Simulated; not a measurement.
# How long does r²SCAN take for CH3GeIn?

CH3GeIn has 6 atoms, and is taken here as neutral and with spin multiplicity 1. A run at the r²SCAN-D4/def2-SVP level (87 basis functions) took 3.6 s, on 1 thread of an Arm Neoverse V1.

Neighbour distances: In–C 2.31 Å, Ge–C 1.76 Å, C–H 1.08 Å. No bond of normal length joins CHGeIn, H and H, which come within 0.87 Å. Single points, run with an electronic-structure code. Each one ran with 1 thread of an Arm Neoverse V1.
- r²SCAN-D4 (def2-SVP, 87 functions; no search from other starts; core potential): 3.6 s; energy −2306.71101 hartree
- HF (STO-3G, 53 functions): 1.1 s; energy −7773.56720 hartree

No ratio is drawn from the two times, since the runs differ in settings.

The r²SCAN-D4/def2-SVP run was launched with `dft run input.yaml --threads 1 --pin off --max-ram 2610MiB --events-out events.jsonl --progress --plain --runs-dir runs`.

Each time is the wall time of a single run on a shared host, where other jobs can slow it. The program was a development build of December 2026, and later builds may differ in speed. Unless noted, its times include a search for a lower state from other starts. Results belong to these settings; their convergence is not shown here.
